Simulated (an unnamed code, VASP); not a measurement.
# The cost of calculations on PtAl

The system is a periodic cell of composition PtAl. A relaxation of cell and atoms at the r²SCAN level (2 atoms, 6×6×6 k mesh) needed 2.4 min in VASP, with 1 MPI rank on an AMD EPYC 7R13 (Zen 3).

Starting cell: 2 atoms, edges of 2.953, 2.953 and 2.963 Å, angles of 90°, 12.92 Å³ per atom. Relaxation of cell and atoms, run with VASP 6.6.1. Settings: plane waves to 600 eV with PAW (Al, Pt); a 6×6×6 k mesh; no spin polarisation. r²SCAN took 2.4 min with 1 MPI rank on an AMD EPYC 7R13 (Zen 3). Result: relaxed volume 14.44 Å³/atom, no gap.

The time of r²SCAN includes a first step with PBE, which took 7.1 s. A busy host probably lengthened the run of r²SCAN.

Starting cell: 2 atoms, space group P4/mmm, edges of 2.831, 2.831 and 3.710 Å, angles of 90°, 14.87 Å³ per atom. Relaxation of cell and atoms, run with the unnamed code. Settings: plane waves to 420 eV with PAW; a 20×20×16 k mesh; no spin polarisation; PBE. Result: relaxed volume 14.76 Å³/atom, no gap.

Each step of the r²SCAN run was launched with `mpirun -np 1 vasp_std > vasp.out`.

Each time is the wall time of a single run on a host shared with other jobs, which makes it rough. The results hold for the settings shown, and need not be converged.
